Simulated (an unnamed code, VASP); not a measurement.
# BaWO4: results and run times by method

The system is a periodic cell of composition BaWO4. A relaxation of cell and atoms at the r²SCAN+rVV10 level (6 atoms, 6×6×6 k mesh) took 2.6 h in VASP, with 1 MPI rank on an Intel Xeon (Emerald Rapids).

Starting cell: 6 atoms, edges of 7.010 Å, angles of 120.2°, 120.2° and 89.6°, 40.45 Å³ per atom. Relaxation of cell and atoms, computed with VASP 6.6.1. Settings: plane waves to 660 eV with PAW (Ba_sv, O, W_sv); a 6×6×6 k mesh; no spin polarisation. r²SCAN+rVV10 took 2.6 h with 1 MPI rank on an Intel Xeon (Emerald Rapids). Result: relaxed volume 41.73 Å³/atom, gap 5.28 eV.

The time of r²SCAN+rVV10 includes a first relaxation with PBE, which took 57 min.

Starting cell: 6 atoms, space group P1, edges of 7.024, 7.045 and 7.114 Å, angles of 121.9°, 121.5° and 87.4°, 40.27 Å³ per atom. Relaxation of cell and atoms, computed with the unnamed code. Settings: plane waves to 420 eV with PAW; a 4×4×4 k mesh; no spin polarisation; PBEsol. Result: relaxed volume 40.43 Å³/atom, gap 4.91 eV.

Each step of the r²SCAN+rVV10 run was launched with `mpirun -np 1 vasp_std > vasp.out`.

Times are wall-clock times, each measured once on a host shared with other jobs, which makes it rough. The unnamed code was a development build of December 2026. Gaps are read on the k mesh, which can miss the band edges. The results hold for the settings shown, and need not be converged.
